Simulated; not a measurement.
# CaMgTe2: results and run times by method

The system is a crystal of composition CaMgTe2. A run at the G₀W₀@PBE level (4 atoms, 4×4×2 k mesh) needed 1.7 min, on 2 threads of an Intel Xeon 6975P-C (Granite Rapids).

Cell: 4 atoms, space group P4/mmm, edges of 4.375, 4.375 and 6.196 Å, angles of 90°, 29.66 Å³ per atom. Single points, run with an electronic-structure code. Settings: no spin polarisation.

| Method | Basis | k mesh | Gap (eV) | Pressure (GPa) | Wall time | Hardware | Notes |
| --- | --- | --- | --- | --- | --- | --- | --- |
| PBE | PAW, 420 eV | 6×6×4 | 0.17 | 0.4 | 3.9 s | 2 threads, Intel Xeon 6975P-C (Granite Rapids) | also forces, stress, bands on a path and fields on a grid |
| r²SCAN | PAW, 500 eV | 6×6×4 | 0.69 | 0.0 | 5.1 s | 2 threads, Intel Xeon 6975P-C (Granite Rapids) | also forces, stress, bands on a path and fields on a grid |
| HSE06 | PAW, 420 eV | 4×4×2 | 0.79 | −0.1 | 18 s | 4 threads, AMD EPYC 9R45 (Zen 5) | also forces, stress and bands on a path |
| HSE06 | PAW, 420 eV | 4×4×4 | 0.78 | −0.2 | 70 s | 2 threads, Intel Xeon 6975P-C (Granite Rapids) | also forces, stress, bands on a path and fields on a grid |
| PBE0 | PAW, 420 eV | 4×4×4 | 1.40 | −0.2 | 74 s | 2 threads, Intel Xeon 6975P-C (Granite Rapids) | also forces, stress and bands on a path |
| G₀W₀@PBE | PAW, 420 eV | 4×4×2 | 0.78 | – | 1.7 min | 2 threads, Intel Xeon 6975P-C (Granite Rapids) | 354 empty bands; screening to 120 eV; contour deformation |

No ratio to PBE is drawn for the higher levels, since the runs differ in hardware or settings. The 0.78 eV of G₀W₀@PBE is a quasiparticle gap; its starting point has 0.16 eV.

Starting cell: 4 atoms, space group P4/mmm, edges of 4.390, 4.390 and 6.217 Å, angles of 90°, 29.95 Å³ per atom. Relaxation of cell and atoms, run with an electronic-structure code. Further output: fields on a grid. Settings: plane waves to 500 eV with PAW; a 6×6×4 k mesh; no spin polarisation. r²SCAN took 16 s on 2 threads of an Intel Xeon 6975P-C (Granite Rapids). Result: relaxed volume 29.66 Å³/atom, gap 0.69 eV.

The G₀W₀@PBE run was launched with `dft run input.yaml --threads 2 --pin off --max-ram 2211MiB --backend cpu --events-out ev --progress --plain --runs-dir out`.

Times are wall-clock times, each measured once on a shared host, where other jobs can slow it. The times of the program are those of a development build of December 2026. Gaps are read on the k mesh, which can miss the band edges. The results hold for the settings shown, and need not be converged.
